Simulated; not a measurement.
# Timings for AlGeSiH5: HF and r²SCAN

AlGeSiH5 (SMILES [SiH3][Al+][GeH2-]) has 8 atoms, and is taken here as neutral and with spin multiplicity 1. A run at the r²SCAN-D4/def2-SVP level (93 basis functions) needed 1.6 s, on 2 threads of an Intel Xeon Platinum 8259CL (Cascade Lake). Every run below took under ten seconds.

Neighbour distances: Al–Ge 2.37 Å, Al–Si 2.45 Å, Ge–H 1.68 Å, Si–H 1.48 to 1.51 Å. Single points, computed with an electronic-structure code. Each run used 2 threads of an Intel Xeon Platinum 8259CL (Cascade Lake).
- r²SCAN-D4 (def2-SVP, 93 functions; no search from other starts): 1.6 s; energy −2611.37866 hartree, HOMO–LUMO gap 3.04 eV
- HF (STO-3G, 41 functions): 0.28 s; energy −2579.15644 hartree

No ratio is drawn from the two times, since the runs differ in settings.

The r²SCAN-D4/def2-SVP run was launched with `dft run input.yaml --threads 2 --pin off --max-ram 4350MiB --events-out events.jsonl --progress --plain --runs-dir runs`.

Times are wall-clock times, each measured once on a shared host, where other jobs can slow it. The program was a development build of December 2026, and later builds may differ in speed. Unless noted, its times include a search for a lower state from other starts. The results hold for the settings shown, and need not be converged.
